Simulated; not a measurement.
SiH3OCl2F: results and run times by method

SiH3OCl2F has 8 atoms, and is taken here as neutral and with spin multiplicity 1. A run at the CCSD(T)/def2-TZVPP level (230 basis functions) needed 85 s, on 4 threads of an Intel Xeon at 2.7 GHz. Every run below took under five minutes.

Neighbour distances include: Si–Cl 2.03 Å, Si–O 1.64 Å, Si–H 1.47 Å, F–H 0.93 Å. No bond of normal length joins SiH2OCl2 and HF, which come within 1.73 Å. The geometry need not be a minimum. Single points, computed with an electronic-structure code. Hardware for each run: 4 threads of an Intel Xeon at 2.7 GHz.

Method     Basis                       Energy (hartree)  Correlation energy (hartree)  HOMO–LUMO gap (eV)  Wall time  Notes
LDA        def2-TZVPP (230 functions)  −1381.73308       –                             –                   1.5 s
PBE-D4     def2-TZVPP (230 functions)  −1386.35524       –                             –                   1.8 s
B97M-V     def2-TZVPP (230 functions)  −1386.67814       –                             –                   6.0 s
r²SCAN-D4  def2-TZVPP (230 functions)  −1386.89073       –                             –                   2.8 s
HF         STO-3G (40 functions)       −1368.47397       –                             –                   0.25 s
B3LYP-D4   def2-TZVPP (230 functions)  −1387.11474       –                             –                   3.2 s
PBE0-D4    def2-TZVPP (230 functions)  −1386.45836       –                             9.49                3.4 s
ωB97M-V    def2-TZVPP (230 functions)  −1386.94030       –                             –                   6.0 s
B2PLYP     def2-TZVPP (230 functions)  −1386.57495       –                             –                   6.0 s      17 frozen orbitals
MP2        def2-QZVPP (414 functions)  −1385.41882       −1.10461                      –                   19 s       17 frozen orbitals
RPA@PBE    def2-TZVPP (230 functions)  −1385.80209       −1.59307                      –                   5.5 s      17 frozen orbitals
CCSD(T)    def2-TZVPP (230 functions)  −1385.35904       −1.08814                      –                   85 s       17 frozen orbitals

At the same numerical settings on the same kind of machine, B2PLYP/def2-TZVPP took about 3.4 times as long as PBE-D4/def2-TZVPP, RPA@PBE/def2-TZVPP about 3.1 times and CCSD(T)/def2-TZVPP about 48 times. No ratio to PBE-D4/def2-TZVPP is drawn for MP2/def2-QZVPP, since the runs differ in settings.

The CCSD(T)/def2-TZVPP run was launched with:
    dft run in.yaml --threads 4 --pin off --events-out ev --progress --plain --max-ram 9574MiB

Times are wall-clock times, each measured once on a shared host, where other jobs can slow it. The times of the program are those of a development build of December 2026. Unless noted, its times include a search for a lower state from other starts. The results hold for the settings shown, and need not be converged.
